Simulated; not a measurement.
# What PBE0 and B3LYP cost for BSO

BSO (SMILES [O-]B=S) has 3 atoms, and is taken here with a charge of −1 and with spin multiplicity 1. A geometry optimisation at the B3LYP-D4/def2-TZVPD level (123 basis functions) took 16 s, on 1 thread of an Arm Neoverse V1.

Neighbour distances at the start: B–S 1.72 Å, B–O 1.25 Å. Geometry optimisation, run with an electronic-structure code. Settings: def2-TZVPD (123 functions). B3LYP-D4 took 16 s on 1 thread of an Arm Neoverse V1. Result: energy −498.50889 hartree.

Another geometry was used too. Neighbour distances: B–S 1.75 Å, B–O 1.22 Å. Single point, run with an electronic-structure code. Settings: def2-TZVPD (123 functions); no search from other starts. PBE0 took 2.9 s on 1 thread of an AMD EPYC (Zen 3). Result: energy −498.22407 hartree.

The B3LYP-D4 run was launched with `dft run input.yaml --threads 1 --pin off --max-ram 2560MiB --backend cpu --events-out ev --progress --plain --runs-dir out`.

Times are wall-clock times, each measured once on a host shared with other jobs, which makes it rough. The times of the program are those of a development build of December 2026. Unless noted, its times include a search for a lower state from other starts. The results hold for the settings shown, and need not be converged.
